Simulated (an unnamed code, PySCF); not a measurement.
# What r²SCAN cost for CH10GeSi2

CH10GeSi2 (SMILES [SiH3]C[SiH2][GeH3]) has 14 atoms, and is taken here as neutral and with spin multiplicity 1.

Neighbour distances include: Ge–Si 2.34 Å, Si–C 1.90 Å, Ge–H 1.50 Å, Si–H 1.46 to 1.47 Å. Single points, run with the unnamed code. Hardware for each run: 2 threads of an Intel Xeon Platinum 8375C (Ice Lake).

| Method | Basis | Energy (hartree) | Wall time | Notes |
| --- | --- | --- | --- | --- |
| r²SCAN-D4 | def2-SVP (132 functions) | −2699.54158 | 1.9 s | no search from other starts |
| HF | STO-3G (51 functions) | −2666.24533 | 0.32 s |  |

No ratio is drawn from the two times, since the runs differ in settings.

Another geometry was used too. Neighbour distances include: Ge–Si 2.33 Å, Si–C 1.90 Å, Ge–H 1.50 Å, Si–H 1.47 Å. TDDFT calculation with polarisability and fields on a grid, run with PySCF 2.14.0 (with in-house routines). Settings: def2-SVPD (186 functions); density fitting; PBE0 (6 singlets and 2 triplets). Result: lowest singlet excitation 7.09 eV, HOMO–LUMO gap 8.23 eV.

The r²SCAN-D4/def2-SVP run was launched with `dft run input.yaml --threads 2 --pin off --max-ram 4350MiB --events-out events.jsonl --progress --plain --runs-dir runs`.

Each time is the wall time of a single run on a host shared with other jobs, which makes it rough. The unnamed code was a development build of December 2026, and later builds may differ in speed. Unless noted, its times include a search for a lower state from other starts. The results hold for the settings shown, and need not be converged.
